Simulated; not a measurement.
# Al16NHO23 at 3 levels of theory: results, times and hardware

The system is a supercell of composition Al16NHO23. A run at the HSE06 level (41 atoms, 1×1×1 shifted k mesh) needed 11 s, on one NVIDIA H100 GPU and 2 threads of an AMD EPYC 7R13 (Zen 3), building on an earlier run. Every run below took under a minute.

Cell: 41 atoms, edges of 5.181, 10.361 and 10.361 Å, angles of 55.3°, 8.54 Å³ per atom. Single points with forces, computed with an electronic-structure code. Settings: a 1×1×1 shifted k mesh; no spin polarisation. Each one ran with one NVIDIA H100 GPU and 2 threads of an AMD EPYC 7R13 (Zen 3).
- PBE (plane waves to 550 eV with PAW (an earlier set)): 6.4 s; gap 6.45 eV, largest force 0.014 eV/Å
- r²SCAN (plane waves to 500 eV with PAW (an earlier set)): 6.5 s; gap 7.29 eV, largest force 0.391 eV/Å
- HSE06 (plane waves to 420 eV with PAW (an earlier set); started from an earlier run; also populations and analysis of states): 11 s; gap 8.30 eV, largest force 0.361 eV/Å

No ratio to PBE is drawn for r²SCAN or HSE06, since the runs differ in settings.

Times are wall-clock times, each measured once on a shared host, where other jobs can slow it. Other jobs may have used the GPU too. The program was a development build of December 2026, and later builds may differ in speed. Gaps lie between the cell's highest filled and lowest empty level on the k mesh. The 1×1×1 mesh is coarse, and a denser one would cost more. Results belong to these settings; their convergence is not shown here.
